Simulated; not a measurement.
The cost of calculations on MoSCl4

MoSCl4 has 6 atoms, and is taken here with a charge of +1 and with spin multiplicity 2. A run at the MP2/def2-QZVPP level (431 basis functions) needed 71 s, on one NVIDIA H100 GPU and 2 threads of an AMD EPYC 7R13 (Zen 3). Every run below took under ten minutes.

Neighbour distances: Mo–Cl 2.28 Å, Mo–S 2.05 Å. Single points, computed with an electronic-structure code. Settings: unrestricted; core potential.

Method     Basis                       Energy (hartree)  Correlation energy (hartree)  Wall time  Hardware                                            Notes
PBE-D4     def2-TZVPP (266 functions)  −2306.27570       –                             63 s       2 threads, AMD EPYC 7R13 (Zen 3)
r²SCAN-D4  def2-TZVPP (266 functions)  −2307.02998       –                             1.9 min    2 threads, AMD EPYC 7R13 (Zen 3)
B3LYP-D4   def2-TZVPP (266 functions)  −2307.22011       –                             91 s       2 threads, AMD EPYC 7R13 (Zen 3)
PBE0-D4    def2-TZVPP (266 functions)  −2306.35482       –                             91 s       2 threads, AMD EPYC 7R13 (Zen 3)
ωB97X-V    def2-TZVPP (266 functions)  −2306.67696       –                             8.8 min    2 threads, AMD EPYC 7R13 (Zen 3)
B2PLYP     def2-TZVPP (266 functions)  −2306.38927       –                             5.8 min    2 threads, AMD EPYC 7R13 (Zen 3)                    25 frozen orbitals
MP2        def2-QZVPP (431 functions)  −2304.48363       −1.53552                      71 s       1 × NVIDIA H100 + 2 threads, AMD EPYC 7R13 (Zen 3)  25 frozen orbitals

No ratio to PBE-D4/def2-TZVPP is drawn for the higher levels, because of different hardware or settings or searches for a lower state. ⟨S²⟩ of the unrestricted determinant reaches 2.52, against 0.75 for a pure spin state.

The MP2/def2-QZVPP run was launched with:
    dft run in.yaml --threads 2 --pin off --events-out ev --progress --plain --max-ram 20480MiB --backend cuda --devices 0, --max-vram 18GiB

Each time is the wall time of a single run on a shared host, where other jobs can slow it. Other jobs may have used the GPU too. The times of the program are those of a development build of December 2026. Unless noted, its times include a search for a lower state from other starts. Results belong to these settings; their convergence is not shown here.
